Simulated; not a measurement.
# How long does CCSD(T) take for C2H8Al2Cl2?

C2H8Al2Cl2 (SMILES [CH3][AlH-]1[Cl+][AlH-]([CH3])[Cl+]1) has 14 atoms, and is taken here as neutral and with spin multiplicity 1. A run at the CCSD(T)/def2-TZVPP level (342 basis functions) finished in 6.0 s, on one NVIDIA H100 GPU and 2 threads of an AMD EPYC 7R13 (Zen 3). Every run below took under ten seconds.

Neighbour distances: Al–Cl 2.31 Å, Al–C 1.94 Å, Al–H 1.58 Å, C–H 1.09 Å. Single points, computed with an electronic-structure code. Each one ran with one NVIDIA H100 GPU and 2 threads of an AMD EPYC 7R13 (Zen 3).

| Method | Basis | Energy (hartree) | Correlation energy (hartree) | HOMO–LUMO gap (eV) | Dipole (D) | Wall time | Notes |
| --- | --- | --- | --- | --- | --- | --- | --- |
| BLYP-D4 | def2-TZVPP (342 functions) | −1486.50849 | – | 5.64 | – | 1.9 s |  |
| revPBE-D4 | def2-TZVPP (342 functions) | −1486.26892 | – | 5.70 | – | 1.7 s |  |
| B97M-V | def2-TZVPP (342 functions) | −1486.20286 | – | 6.28 | – | 2.4 s |  |
| r²SCAN-D4 | def2-TZVPP (342 functions) | −1486.38652 | – | 6.31 | 1.23 | 2.2 s | also forces |
| HSE06-D4 | def2-TZVPP (342 functions) | −1485.88785 | – | 6.90 | – | 2.0 s |  |
| LC-ωPBE | def2-TZVPP (342 functions) | −1486.08504 | – | 12.49 | – | 2.0 s |  |
| PBE0-D4 | def2-TZVPP (342 functions) | −1485.92171 | – | 7.67 | – | 1.7 s |  |
| PBE-QIDH | def2-TZVPP (342 functions) | −1485.56319 | – | – | – | 2.2 s | 22 frozen orbitals |
| MP2 | def2-QZVPP (634 functions) | −1484.52049 | −0.98863 | – | – | 3.3 s | 22 frozen orbitals |
| RPA@PBE | def2-TZVPP (342 functions) | −1484.99630 | −1.57799 | – | – | 2.6 s | 22 frozen orbitals |
| CCSD(T) | def2-TZVPP (342 functions) | −1484.51854 | −1.03043 | – | – | 6.0 s | 22 frozen orbitals |

No ratio to BLYP-D4/def2-TZVPP is drawn for the higher levels, because of different settings or a GPU on a shared host.

The CCSD(T)/def2-TZVPP run was launched with `dft run in.yaml --threads 2 --pin off --events-out ev --progress --plain --max-ram 31744MiB --backend cuda --devices 0, --max-vram 18GiB`.

Each time is the wall time of a single run on a shared host, where other jobs can slow it. Other jobs may have used the GPU too. The times of the program are those of a development build of December 2026. Unless noted, its times include a search for a lower state from other starts. The results hold for the settings shown, and need not be converged.
